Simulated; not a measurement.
# C2H10BOPSi: results and run times by method

C2H10BOPSi (SMILES CB(C)P[SiH2]O) has 16 atoms, and is taken here as neutral and with spin multiplicity 1. A run at the CCSD(T)/def2-SVP level (142 basis functions) finished in 22 s, on 4 threads of an Arm Neoverse V1. Every run below took under a minute.

Neighbour distances include: Si–P 2.26 Å, Si–O 1.67 Å, B–P 1.91 Å, B–C 1.57 Å. Single points, computed with an electronic-structure code. Each run used 4 threads of an Arm Neoverse V1.
- PBE0 (def2-SVPD, 211 functions; also forces): 6.3 s; energy −812.43233 hartree, HOMO–LUMO gap 6.21 eV, dipole 0.84 D
- MP2 (def2-TZVPP, 348 functions; 14 frozen orbitals): 9.0 s; energy −811.92037 hartree, correlation energy −0.97761 hartree
- CCSD(T) (def2-SVP, 142 functions; 14 frozen orbitals): 22 s; energy −811.39233 hartree, correlation energy −0.88359 hartree

No ratio to PBE0/def2-SVPD is drawn for MP2/def2-TZVPP or CCSD(T)/def2-SVP, since the runs differ in settings.

Another geometry was used too. Neighbour distances include: Si–P 2.23 Å, Si–O 1.62 Å, B–P 1.87 Å, B–C 1.58 Å. Single point, computed with an electronic-structure code. Settings: def2-SVP (142 functions); no search from other starts. r²SCAN-D4 took 2.0 s on 4 threads of an Arm Neoverse V1. Result: energy −812.71744 hartree.

The CCSD(T)/def2-SVP run was launched with `dft run input.yaml --threads 4 --pin off --max-ram 7830MiB --events-out events.jsonl --progress --plain --runs-dir runs`.

Each time is the wall time of a single run on a shared host, where other jobs can slow it. The program was a development build of December 2026, and later builds may differ in speed. Unless noted, its times include a search for a lower state from other starts. Results belong to these settings; their convergence is not shown here.
